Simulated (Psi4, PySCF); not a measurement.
# Timings for SiHOBr: CCSD and more

SiHOBr (SMILES O[Si]Br) has 4 atoms, and is taken here as neutral and with spin multiplicity 3, which need not be its ground state. A run at the CCSD/aug-cc-pVDZ level (95 basis functions) finished in 71 s in Psi4, on 1 thread of an Intel Xeon 6975P-C (Granite Rapids).

Neighbour distances: Si–Br 2.29 Å, Si–O 1.64 Å, O–H 0.96 Å. Single points, run with Psi4 1.11. Settings: unrestricted.

| Method | Basis | Energy (hartree) | Correlation energy (hartree) | Dipole (D) | Wall time | Hardware | Notes |
| --- | --- | --- | --- | --- | --- | --- | --- |
| HF | aug-cc-pVDZ (95 functions) | −2936.76836 | – | 0.73 | 1.7 min | 1 thread, Intel Xeon Platinum 8259CL (Cascade Lake) | also forces |
| B3LYP | 6-31G* (71 functions) | −2939.14680 | – | 0.46 | 11 s | 1 thread, Intel Xeon 6975P-C (Granite Rapids) | Cartesian functions; also forces |
| HSE06 | aug-cc-pVDZ (95 functions) | −2938.92631 | – | 0.49 | 1.7 min | 1 thread, Intel Xeon 6975P-C (Granite Rapids) | also forces |
| DSD-PBEP86 | aug-cc-pVDZ (95 functions) | −2938.09191 | – | – | 36 s | 1 thread, Intel Xeon Platinum 8375C (Ice Lake) | 15 frozen orbitals; density fitting for correlation |
| MP2 | aug-cc-pVDZ (95 functions) | −2937.16658 | −0.39822 | – | 54 s | 1 thread, Intel Xeon Platinum 8259CL (Cascade Lake) | 15 frozen orbitals |
| MP3 | aug-cc-pVDZ (95 functions) | −2937.18063 | −0.41227 | – | 39 s | 1 thread, Intel Xeon Platinum 8375C (Ice Lake) | 15 frozen orbitals |
| CCSD | aug-cc-pVDZ (95 functions) | −2937.18637 | −0.41800 | – | 71 s | 1 thread, Intel Xeon 6975P-C (Granite Rapids) | 15 frozen orbitals |

No ratio to HF/aug-cc-pVDZ is drawn for the higher levels, since the runs differ in hardware or settings. MP2/aug-cc-pVDZ gives 95 % of the correlation energy of CCSD/aug-cc-pVDZ.

The geometry is the same as above. Single point, run with PySCF 2.14.0. Settings: def2-TZVPP (135 functions); unrestricted. r²SCAN result: energy −2939.41165 hartree, dipole 0.56 D.

The CCSD/aug-cc-pVDZ run was launched with `python run_ase.py`.

Each time is the wall time of a single run on a shared host, where other jobs can slow it. Results belong to these settings; their convergence is not shown here.
